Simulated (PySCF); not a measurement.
# C11H17OPS at 2 levels of theory: results, times and hardware

C11H17OPS (SMILES CCC(O)CP(C)(=S)c1ccccc1) has 31 atoms, and is taken here as neutral and with spin multiplicity 1. An NMR calculation at the PBE0/pcSseg-1 level (337 basis functions) finished in 4.7 min in PySCF, on 1 thread of an Intel Xeon Platinum 8259CL (Cascade Lake). Every run below took under ten minutes.

Neighbour distances include: P–S 1.97 Å, C–P 1.82 to 1.84 Å, C–O 1.40 Å, C–C 1.39 to 1.54 Å. NMR calculations, computed with PySCF 2.14.0 (with in-house routines). Settings: pcSseg-1 (337 functions); density fitting. Hardware for each run: 1 thread of an Intel Xeon Platinum 8259CL (Cascade Lake).
- PBE: 6.3 min; mean C shielding 89.4 ppm, mean H shielding 27.45 ppm, HOMO–LUMO gap 3.49 eV
- PBE0 (also field gradients and fields on a grid): 4.7 min; mean C shielding 93.4 ppm, mean H shielding 27.54 ppm, HOMO–LUMO gap 5.49 eV

No ratio is drawn from the two times, since the runs differ in settings.

Each time is the wall time of a single run on a shared host, where other jobs can slow it. The results hold for the settings shown, and need not be converged.
